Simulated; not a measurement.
# CHFGaOS: results and run times by method

CHFGaOS (SMILES [F][Ga]1[O]C=[S+]1) has 6 atoms, and is taken here with a charge of +1 and with spin multiplicity 1. A run at the r²SCAN-D4/def2-SVP level (97 basis functions) finished in 1.3 s, on 1 thread of an AMD EPYC 9R45 (Zen 5). Every run below took under ten seconds.

Neighbour distances include: Ga–S 2.40 Å, Ga–F 1.73 Å, Ga–O 2.16 Å, C–S 1.69 Å. Single points, computed with an electronic-structure code. Each run used 1 thread of an AMD EPYC 9R45 (Zen 5).

| Method | Basis | Energy (hartree) | HOMO–LUMO gap (eV) | Wall time | Notes |
| --- | --- | --- | --- | --- | --- |
| r²SCAN-D4 | def2-SVP (97 functions) | −2535.91302 | 3.46 | 1.3 s | no search from other starts |
| HF | STO-3G (43 functions) | −2503.75783 | – | 0.24 s |  |

No ratio is drawn from the two times, since the runs differ in settings.

The r²SCAN-D4/def2-SVP run was launched with `dft run input.yaml --threads 1 --pin off --max-ram 2610MiB --events-out events.jsonl --progress --plain --runs-dir runs`.

Each time is the wall time of a single run on a host shared with other jobs, which makes it rough. The times of the program are those of a development build of December 2026. Unless noted, its times include a search for a lower state from other starts. The results hold for the settings shown, and need not be converged.
